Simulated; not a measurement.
Timings for BHS2O: PBE and PBE0

BHS2O has 5 atoms, and is taken here as neutral and with spin multiplicity 1. A geometry optimisation at the PBE0-D4/def2-TZVP level (142 basis functions) needed 92 s, on 2 threads of an Arm Neoverse V2. Every run below took under five minutes.

Neighbour distances at the start: S–S 2.39 Å, S–O 1.63 to 1.88 Å, B–S 1.70 Å, B–H 1.21 Å. Geometry optimisation, computed with an electronic-structure code. Settings: def2-TZVP (142 functions). PBE0-D4 took 92 s on 2 threads of an Arm Neoverse V2. Result: energy −896.66000 hartree, dipole 1.70 D.

Neighbour distances at the start: S–S 1.77 Å, S–O 1.34 to 1.81 Å, B–S 1.77 Å, B–H 1.15 Å. Geometry optimisation, run with an electronic-structure code. Settings: def2-SVP (69 functions). PBE-D4 took 12 s on 2 threads of an Arm Neoverse V2. Result: energy −896.10357 hartree, dipole 2.98 D.

The PBE0-D4/def2-TZVP run was launched with:
    dft run in.yaml --threads 2 --pin off --events-out ev --progress --plain --max-ram 4352MiB

Times are wall-clock times, each measured once on a shared host, where other jobs can slow it. The program was a development build of December 2026, and later builds may differ in speed. Unless noted, its times include a search for a lower state from other starts. The results hold for the settings shown, and need not be converged.
